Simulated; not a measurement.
# NaB2GeH3: results and run times by method

NaB2GeH3 (SMILES B[B][Ge][NaH]) has 7 atoms, and is taken here as neutral and with spin multiplicity 3, which need not be its ground state. A run at the r²SCAN-D4/def2-SVP level (90 basis functions) needed 4.2 s, on 2 threads of an Arm Neoverse V1.

Neighbour distances include: Na–Ge 2.84 Å, B–Ge 1.92 Å, B–B 1.58 Å, Na–H 1.60 Å. Single points, computed with an electronic-structure code. Settings: unrestricted. Each one ran with 2 threads of an Arm Neoverse V1.

| Method | Basis | Energy (hartree) | Wall time | Notes |
| --- | --- | --- | --- | --- |
| r²SCAN-D4 | def2-SVP (90 functions) | −2290.19819 | 4.2 s | no search from other starts |
| HF | STO-3G (40 functions) | −2261.85158 | 0.78 s |  |

No ratio is drawn from the two times, since the runs differ in settings.

The r²SCAN-D4/def2-SVP run was launched with `dft run input.yaml --threads 2 --pin off --max-ram 4350MiB --events-out events.jsonl --progress --plain --runs-dir runs`.

Times are wall-clock times, each measured once on a shared host, where other jobs can slow it. The times of the program are those of a development build of December 2026. Unless noted, its times include a search for a lower state from other starts. Results belong to these settings; their convergence is not shown here.
